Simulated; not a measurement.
CH4BrClSi: results and run times by method

CH4BrClSi has 8 atoms, and is taken here as neutral and with spin multiplicity 1. A run at the r²SCAN-D4/def2-SVP level (102 basis functions) took 1.9 s, on 2 threads of an Arm Neoverse V1. Every run below took under ten seconds.

Neighbour distances: Si–Cl 2.15 Å, Si–C 1.91 Å, Br–H 1.42 Å, C–H 1.09 Å. No bond of normal length joins CH3ClSi and HBr, which come within 2.18 Å. Single points, run with an electronic-structure code. Each run used 2 threads of an Arm Neoverse V1.

Method     Basis                     Energy (hartree)  Wall time  Notes
r²SCAN-D4  def2-SVP (102 functions)  −3363.70083       1.9 s      no search from other starts
HF         STO-3G (45 functions)     −3324.58870       0.22 s

No cost ratio is given, since the runs differ in settings.

The r²SCAN-D4/def2-SVP run was launched with:
    dft run input.yaml --threads 2 --pin off --max-ram 4350MiB --events-out events.jsonl --progress --plain --runs-dir runs

Each time is the wall time of a single run on a host shared with other jobs, which makes it rough. The times of the program are those of a development build of December 2026. Unless noted, its times include a search for a lower state from other starts. Results belong to these settings; their convergence is not shown here.
